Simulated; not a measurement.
How long does HSE06 take for Cs28Ca26F81?

The system is a supercell of composition Cs28Ca26F81 with a charge of −1 per cell. A run at the HSE06 level (135 atoms, 1×1×1 shifted k mesh) finished in 2.1 min, on one NVIDIA H100 GPU and 11 threads of an AMD EPYC 7R13 (Zen 3).

Cell: 135 atoms, edges of 13.483 Å, angles of 90°, 18.16 Å³ per atom. Single point with forces, populations and analysis of states, computed with an electronic-structure code. Settings: plane waves to 420 eV with PAW; a 1×1×1 shifted k mesh; no spin polarisation; symmetry off. HSE06 took 2.1 min on one NVIDIA H100 GPU and 11 threads of an AMD EPYC 7R13 (Zen 3). Result: gap 8.49 eV, largest force 0.077 eV/Å.

Starting cell: 135 atoms, edges of 13.483 Å, angles of 90°, 18.16 Å³ per atom. Its atoms' positions may differ from those above. Relaxation of the atoms, computed with an electronic-structure code. Further output: populations. Settings: plane waves to 420 eV with PAW; a 1×1×1 shifted k mesh; no spin polarisation; symmetry off. PBEsol took 30 s on one NVIDIA H100 GPU and 11 threads of an AMD EPYC 7R13 (Zen 3). Result: gap 6.45 eV.

The HSE06 run was launched with:
    dft run in.yaml --threads 11 --pin off --max-ram 161500MiB --runs-dir r --events-out ev --progress --plain --backend cuda --devices 0, --max-vram 75GiB

Each time is the wall time of a single run on a shared host, where other jobs can slow it. Other jobs may have used the GPU too. The program was a development build of December 2026, and later builds may differ in speed. Gaps lie between the cell's highest filled and lowest empty level on the k mesh. The results hold for the settings shown, and need not be converged.
